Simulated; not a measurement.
# C6H3FGe: results and run times by method

C6H3FGe (SMILES C#CC#C[C]1=[CH][GeH]1[F]) has 11 atoms, and is taken here as neutral and with spin multiplicity 1. A run at the CCSD(T)/def2-SVP level (145 basis functions) needed 93 s, on 2 threads of an Arm Neoverse V1. Every run below took under five minutes.

Neighbour distances include: Ge–F 1.74 Å, Ge–C 1.87 to 1.91 Å, C–C 1.22 to 1.39 Å, Ge–H 1.52 Å. Single points, run with an electronic-structure code. Hardware for each run: 2 threads of an Arm Neoverse V1.
- MP2 (def2-TZVPP, 307 functions; 16 frozen orbitals): 23 s; energy −2405.10923 hartree, correlation energy −1.39921 hartree
- CCSD(T) (def2-SVP, 145 functions; 16 frozen orbitals): 93 s; energy −2404.28951 hartree, correlation energy −1.22864 hartree

No cost ratio is given, since the runs differ in settings.

The CCSD(T)/def2-SVP run was launched with `dft run input.yaml --threads 2 --pin off --max-ram 6090MiB --events-out events.jsonl --progress --plain --runs-dir runs`.

Each time is the wall time of a single run on a host shared with other jobs, which makes it rough. The times of the program are those of a development build of December 2026. Unless noted, its times include a search for a lower state from other starts. The results hold for the settings shown, and need not be converged.
